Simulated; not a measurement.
# Timings for Li3WN3: PBE, HSE06 and more

The system is a crystal of composition Li3WN3. A run at the HSE06 level (7 atoms, 6×6×4 k mesh) took 16 min, on 1 thread of an Intel Xeon 6975P-C (Granite Rapids).

Cell: 7 atoms, space group Cm, edges of 5.837, 5.837 and 5.131 Å, angles of 114.4°, 114.4° and 33.7°, 12.49 Å³ per atom. Single points, computed with an electronic-structure code. Settings: no spin polarisation. Hardware for each run: 1 thread of an Intel Xeon 6975P-C (Granite Rapids).
- PBE (plane waves to 420 eV with PAW; 8×8×6 mesh; started from an earlier run; also bands on a path): 25 s; gap 2.10 eV
- r²SCAN (plane waves to 500 eV with PAW; 8×8×6 mesh; also forces and stress): 22 s; gap 2.38 eV, pressure −2.7 GPa, largest force 0.554 eV/Å
- HSE06 (plane waves to 420 eV with PAW; 6×6×4 mesh; also forces, stress, bands on a path, DOS, populations and fields on a grid): 16 min; gap 3.10 eV, pressure −3.9 GPa, largest force 0.986 eV/Å

No ratio to PBE is drawn for r²SCAN or HSE06, since the runs differ in settings. The forces show that the atoms are well away from equilibrium.

The HSE06 run was launched with `dft run input.yaml --threads 1 --pin off --max-ram 2560MiB --backend cpu --events-out ev --progress --plain --runs-dir out`.

Each time is the wall time of a single run on a host shared with other jobs, which makes it rough. The program was a development build of December 2026, and later builds may differ in speed. Gaps are read on the k mesh, which can miss the band edges. The results hold for the settings shown, and need not be converged.
